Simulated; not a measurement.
# Timings for CoH8O4F2: PBE, PBE0 and more

CoH8O4F2 has 15 atoms, and is taken here with a charge of −1 and with spin multiplicity 3, which need not be its ground state. A run at the PBE0-D4/def2-TZVPD level (360 basis functions) took 82 s, on 4 threads of an Arm Neoverse V1. Every run below took under five minutes.

Neighbour distances: Co–F 1.97 Å, Co–O 2.15 to 2.18 Å, O–H 0.97 to 1.00 Å. Single points, run with an electronic-structure code. Settings: def2-TZVPD (360 functions); unrestricted; no search from other starts. Each one ran with 4 threads of an Arm Neoverse V1.

| Method | Energy (hartree) | Wall time | Notes |
| --- | --- | --- | --- |
| PBE-D4 | −1887.83818 | 19 s | started from an earlier run |
| r²SCAN-D4 | −1888.33544 | 84 s | started from an earlier run |
| PBE0-D4 | −1887.82163 | 82 s |  |

No ratio to PBE-D4 is drawn for r²SCAN-D4 or PBE0-D4, because of different settings or a start from an earlier run. The highest filled level lies above zero in at least one run, where the extra charge is then held only by the finite basis. ⟨S²⟩ of the unrestricted determinant reaches 2.56, against 2.00 for a pure spin state.

The PBE0-D4 run was launched with `dft run in.yaml --threads 4 --pin off --events-out ev --progress --plain --max-ram 8704MiB`.

Each time is the wall time of a single run on a shared host, where other jobs can slow it. The program was a development build of December 2026, and later builds may differ in speed. Results belong to these settings; their convergence is not shown here.
